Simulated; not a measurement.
# Li3MgCPO7: results and run times by method

The system is a periodic cell of composition Li3MgCPO7. A run at the r²SCAN level (26 atoms, 5×4×3 k mesh) needed 3.4 min, on 1 thread of an Arm Neoverse V1. Every run below took under five minutes.

Cell: 26 atoms, space group P2_1, edges of 5.067, 6.425 and 8.315 Å, angles of 90°, 92.2° and 90°, 10.41 Å³ per atom. Single points with forces, stress, populations and field gradients, run with an electronic-structure code. Settings: a 5×4×3 k mesh; no spin polarisation. Each run used 1 thread of an Arm Neoverse V1.
- PBE (plane waves to 420 eV with PAW): 1.9 min; gap 5.49 eV, pressure −0.3 GPa, largest force 0.556 eV/Å
- r²SCAN (plane waves to 500 eV with PAW): 3.4 min; gap 6.10 eV, pressure −4.9 GPa, largest force 1.041 eV/Å

No ratio is drawn from the two times, since the runs differ in settings. The forces show that the atoms are well away from equilibrium.

The r²SCAN run was launched with `dft run input.yaml --threads 1 --pin off --max-ram 2560MiB --backend cpu --events-out ev --progress --plain --runs-dir out`.

Each time is the wall time of a single run on a shared host, where other jobs can slow it. The times of the program are those of a development build of December 2026. Gaps are read on the k mesh, which can miss the band edges. The results hold for the settings shown, and need not be converged.
